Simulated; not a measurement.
# CH6N2SSi2: results and run times by method

CH6N2SSi2 (SMILES N#C[SiH2]N([SiH3])S) has 12 atoms, and is taken here as neutral and with spin multiplicity 1. A run at the CCSD(T)/def2-SVP level (126 basis functions) needed 42 s, on 2 threads of an AMD EPYC (Zen 3).

Neighbour distances include: N–S 1.75 Å, Si–N 1.74 to 1.77 Å, Si–C 1.87 Å, C–N 1.16 Å. Single points, run with an electronic-structure code. Each run used 2 threads of an AMD EPYC (Zen 3).

| Method | Basis | Energy (hartree) | Correlation energy (hartree) | Wall time | Notes |
| --- | --- | --- | --- | --- | --- |
| MP2 | def2-TZVPP (303 functions) | −1126.74685 | −0.96517 | 33 s | 18 frozen orbitals |
| CCSD(T) | def2-SVP (126 functions) | −1126.11487 | −0.85924 | 42 s | 18 frozen orbitals |

No ratio is drawn from the two times, since the runs differ in settings.

Another geometry was used too. Neighbour distances include: N–S 1.73 Å, Si–N 1.74 to 1.75 Å, Si–C 1.87 Å, C–N 1.15 Å. Single point, run with an electronic-structure code. Settings: def2-SVP (126 functions); no search from other starts. r²SCAN-D4 took 6.0 s on 2 threads of an AMD EPYC (Zen 3). Result: energy −1127.80934 hartree, HOMO–LUMO gap 4.70 eV.

The CCSD(T)/def2-SVP run was launched with `dft run input.yaml --threads 2 --pin off --max-ram 5220MiB --events-out events.jsonl --progress --plain --runs-dir runs`.

Each time is the wall time of a single run on a shared host, where other jobs can slow it. The times of the program are those of a development build of December 2026. Unless noted, its times include a search for a lower state from other starts. Results belong to these settings; their convergence is not shown here.
